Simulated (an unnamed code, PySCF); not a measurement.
The cost of calculations on H3S2

H3S2 (SMILES S[SH2+]) has 5 atoms, and is taken here with a charge of +1 and with spin multiplicity 1. A run at the CCSD(T)/def2-TZVPP level (126 basis functions) needed 4.9 s in the unnamed code, on 2 threads of an Arm Neoverse V1.

Neighbour distances: S–S 2.04 Å, S–H 1.35 to 1.36 Å. Single points, run with the unnamed code. Settings: def2-TZVPP (126 functions). Each one ran with 2 threads of an Arm Neoverse V1.

Method     Energy (hartree)  Correlation energy (hartree)  HOMO–LUMO gap (eV)  Wall time  Notes
PBE-D4     −797.55624        –                             –                   0.90 s
r²SCAN-D4  −797.84019        –                             –                   2.3 s
B3LYP-D4   −797.93814        –                             –                   1.2 s
PBE0-D4    −797.61969        –                             6.40                1.2 s
ωB97M-V    −797.84247        –                             –                   4.2 s
CCSD(T)    −796.94839        −0.41176                      –                   4.9 s      10 frozen orbitals

At the same numerical settings on the same kind of machine, ωB97M-V took about 1.9 times as long as r²SCAN-D4, and CCSD(T) about 2.2 times.

Another geometry was used too. Neighbour distances: S–S 2.09 Å, S–H 1.36 to 1.37 Å. Single points, run with PySCF 2.14.0 (with in-house routines). Each one ran with 1 thread of an Arm Neoverse V2.

Method        Basis                         Energy (hartree)  Correlation energy (hartree)  HOMO–LUMO gap (eV)  Notes
HF            ma-def2-TZVP (100 functions)  −796.53639        –                             12.89               density fitting
ωB97X-D3(BJ)  def2-TZVP (92 functions)      −797.92512        –                             10.78               density fitting
MP2           ma-def2-TZVP (100 functions)  −796.87678        −0.34031                      –                   10 frozen orbitals
CCSD(T)       ma-def2-TZVP (100 functions)  −796.93646        −0.39999                      –                   10 frozen orbitals

No ratio to HF/ma-def2-TZVP is drawn for ωB97X-D3(BJ)/def2-TZVP, MP2/ma-def2-TZVP or CCSD(T)/ma-def2-TZVP, since the runs differ in settings. MP2/ma-def2-TZVP gives 85 % of the correlation energy of CCSD(T)/ma-def2-TZVP.

The CCSD(T)/def2-TZVPP run was launched with:
    dft run in.yaml --threads 2 --pin off --events-out ev --progress --plain --max-ram 4352MiB

Each time is the wall time of a single run on a shared host, where other jobs can slow it. The unnamed code was a development build of December 2026, and later builds may differ in speed. Unless noted, its times include a search for a lower state from other starts. Results belong to these settings; their convergence is not shown here.
